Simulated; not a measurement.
# AuSi7 at 4 levels of theory: results, times and hardware

AuSi7 has 8 atoms, and is taken here with a charge of +1 and with spin multiplicity 1. A run at the B2GP-PLYP/def2-mTZVPP level (225 basis functions) took 13 s, on 6 threads of an Intel Xeon at 2.7 GHz.

Neighbour distances: Au–Si 2.50 to 2.52 Å, Si–Si 2.38 to 2.49 Å. Single points, run with an electronic-structure code. Settings: core potential. Hardware for each run: 6 threads of an Intel Xeon at 2.7 GHz.

| Method | Basis | Energy (hartree) | HOMO–LUMO gap (eV) | Wall time | Notes |
| --- | --- | --- | --- | --- | --- |
| PBE-D4 | def2-TZVP (299 functions) | −2161.10936 | 1.17 | 4.3 s | no search from other starts; started from an earlier run |
| CAM-B3LYP-D4 | def2-TZVP (299 functions) | −2161.94204 | 4.50 | 11 s | no search from other starts; started from an earlier run |
| PBE0-D4 | def2-TZVP (299 functions) | −2161.20160 | 2.55 | 8.5 s | no search from other starts |
| B2GP-PLYP | def2-mTZVPP (225 functions) | −2160.47736 | – | 13 s | 35 frozen orbitals |

No ratio to PBE-D4/def2-TZVP is drawn for CAM-B3LYP-D4/def2-TZVP, PBE0-D4/def2-TZVP or B2GP-PLYP/def2-mTZVPP, because of different settings or a start from an earlier run.

The B2GP-PLYP/def2-mTZVPP run was launched with `dft run in.yaml --threads 6 --pin off --events-out ev --progress --plain --max-ram 7833MiB`.

Times are wall-clock times, each measured once on a host shared with other jobs, which makes it rough. The program was a development build of December 2026, and later builds may differ in speed. Unless noted, its times include a search for a lower state from other starts. The results hold for the settings shown, and need not be converged.
